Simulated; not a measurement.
# How long does HSE06 take for MoSe2?

The system is a sheet of composition MoSe2. A run at the HSE06 level (3 atoms, 6×6×1 k mesh) took 60 s, on 4 threads of an Intel Xeon at 2.5 GHz (Skylake/Cascade Lake). Every run below took under five minutes.

Cell: 3 atoms, edges of 3.290, 3.290 and 19.340 Å, angles of 90°, 90° and 120°. Single points, run with an electronic-structure code. Settings: no spin polarisation. Each one ran with 4 threads of an Intel Xeon at 2.5 GHz (Skylake/Cascade Lake).
- PBE (plane waves to 420 eV with PAW; 12×12×1 mesh): 6.1 s; gap 1.53 eV
- r²SCAN (plane waves to 500 eV with PAW; 12×12×1 mesh; also fields on a grid): 16 s; gap 1.63 eV
- HSE06 (plane waves to 420 eV with PAW; 6×6×1 mesh): 60 s; gap 1.99 eV

No ratio to PBE is drawn for r²SCAN or HSE06, since the runs differ in settings.

The HSE06 run was launched with `dft run input.yaml --threads 4 --pin off --max-ram 11264MiB --backend cpu --events-out ev --progress --plain --runs-dir out`.

Each time is the wall time of a single run on a host shared with other jobs, which makes it rough. The program was a development build of December 2026, and later builds may differ in speed. Gaps are read on the k mesh, which can miss the band edges. Results belong to these settings; their convergence is not shown here.
